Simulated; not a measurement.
Timings for HfH3O3: PBE, B2PLYP and more

HfH3O3 has 7 atoms, and is taken here as neutral and with spin multiplicity 4, which need not be its ground state. A run at the B2PLYP/def2-TZVP level (151 basis functions) needed 11 s, on 2 threads of an AMD EPYC 7R13 (Zen 3). Every run below took under a minute.

Neighbour distances: Hf–O 1.94 to 2.15 Å, O–H 0.95 to 0.97 Å. Single points, computed with an electronic-structure code. Settings: def2-TZVP (151 functions); unrestricted; core potential. Each one ran with 2 threads of an AMD EPYC 7R13 (Zen 3).

Method   Energy (hartree)  Wall time  Notes
PBE      −275.36663        6.0 s
r²SCAN   −275.49984        15 s
B3LYP    −275.59845        9.0 s
PBE0     −275.32033        9.5 s
ωB97M-V  −275.41744        33 s
B2PLYP   −275.25564        11 s       7 frozen orbitals

No ratio to PBE is drawn for the higher levels, because of searches for a lower state.

The B2PLYP run was launched with:
    dft run in.yaml --threads 2 --pin off --events-out ev --progress --plain --max-ram 11520MiB --backend cpu

Each time is the wall time of a single run on a shared host, where other jobs can slow it. The times of the program are those of a development build of December 2026. Unless noted, its times include a search for a lower state from other starts. The results hold for the settings shown, and need not be converged.
